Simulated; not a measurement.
# CHClF2Ge: results and run times by method

CHClF2Ge (SMILES F[CH]=[Ge]([F])[Cl]) has 6 atoms, and is taken here as neutral and with spin multiplicity 1. A run at the r²SCAN-D4/def2-SVP level (97 basis functions) needed 3.3 s, on 1 thread of an Arm Neoverse V1. Every run below took under ten seconds.

Neighbour distances include: Ge–Cl 2.11 Å, Ge–F 1.79 Å, Ge–C 1.97 Å, C–F 1.33 Å. Single points, computed with an electronic-structure code. Each run used 1 thread of an Arm Neoverse V1.
- r²SCAN-D4 (def2-SVP, 97 functions; no search from other starts): 3.3 s; energy −2774.85231 hartree, HOMO–LUMO gap 2.21 eV
- HF (STO-3G, 43 functions): 0.34 s; energy −2740.34185 hartree

No cost ratio is given, since the runs differ in settings.

The r²SCAN-D4/def2-SVP run was launched with `dft run input.yaml --threads 1 --pin off --max-ram 2610MiB --events-out events.jsonl --progress --plain --runs-dir runs`.

Times are wall-clock times, each measured once on a host shared with other jobs, which makes it rough. The program was a development build of December 2026, and later builds may differ in speed. Unless noted, its times include a search for a lower state from other starts. Results belong to these settings; their convergence is not shown here.
